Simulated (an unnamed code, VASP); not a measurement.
# Timings for MgSnP2: PBEsol and r²SCAN

The system is a crystal of composition MgSnP2. A relaxation of cell and atoms at the r²SCAN+rVV10 level (4 atoms, 6×6×4 k mesh) needed 7.8 min in VASP, with 1 MPI rank on an Intel Xeon.

Starting cell: 4 atoms, space group P4/mmm, edges of 3.808, 3.808 and 5.403 Å, angles of 90°, 19.59 Å³ per atom. Relaxation of cell and atoms, computed with VASP 6.6.1. Settings: plane waves to 660 eV with PAW (Mg, P, Sn_d); a 6×6×4 k mesh; no spin polarisation. r²SCAN+rVV10 took 7.8 min with 1 MPI rank on an Intel Xeon. Result: relaxed volume 19.71 Å³/atom, no gap.

The time of r²SCAN+rVV10 includes a first relaxation with PBE, which took 54 s.

Starting cell: 4 atoms, space group P4/mmm, edges of 4.216, 4.216 and 5.624 Å, angles of 90°, 25.00 Å³ per atom. Relaxation of cell and atoms, run with the unnamed code. Settings: plane waves to 420 eV with PAW; a 6×6×4 k mesh; no spin polarisation; PBEsol. Result: relaxed volume 19.59 Å³/atom, no gap.

Each step of the r²SCAN+rVV10 run was launched with `mpirun -np 1 vasp_std > vasp.out`.

Each time is the wall time of a single run on a host shared with other jobs, which makes it rough. Results belong to these settings; their convergence is not shown here.
